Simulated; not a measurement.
# What PBE and PBE0 cost for C6CrO6

C6CrO6 has 13 atoms, and is taken here with a charge of −1 and with spin multiplicity 2. A run at the PBE0-D4/def2-TZVP level (417 basis functions) needed 4.9 min, on 4 threads of an Intel Xeon Platinum 8259CL (Cascade Lake).

Neighbour distances: Cr–C 1.89 Å, C–O 1.16 Å. Single points, computed with an electronic-structure code. Settings: def2-TZVP (417 functions); unrestricted; no search from other starts. Hardware for each run: 4 threads of an Intel Xeon Platinum 8259CL (Cascade Lake).
- PBE-D4 (started from an earlier run): 42 s; energy −1723.99355 hartree
- r²SCAN-D4 (started from an earlier run): 79 s; energy −1724.54275 hartree
- PBE0-D4: 4.9 min; energy −1723.89489 hartree

No ratio to PBE-D4 is drawn for r²SCAN-D4 or PBE0-D4, because of different settings or a start from an earlier run. The highest filled level lies above zero in at least one run, where the extra charge is then held only by the finite basis.

The PBE0-D4 run was launched with `dft run in.yaml --threads 4 --pin off --events-out ev --progress --plain --max-ram 9574MiB`.

Each time is the wall time of a single run on a shared host, where other jobs can slow it. The times of the program are those of a development build of December 2026. Results belong to these settings; their convergence is not shown here.
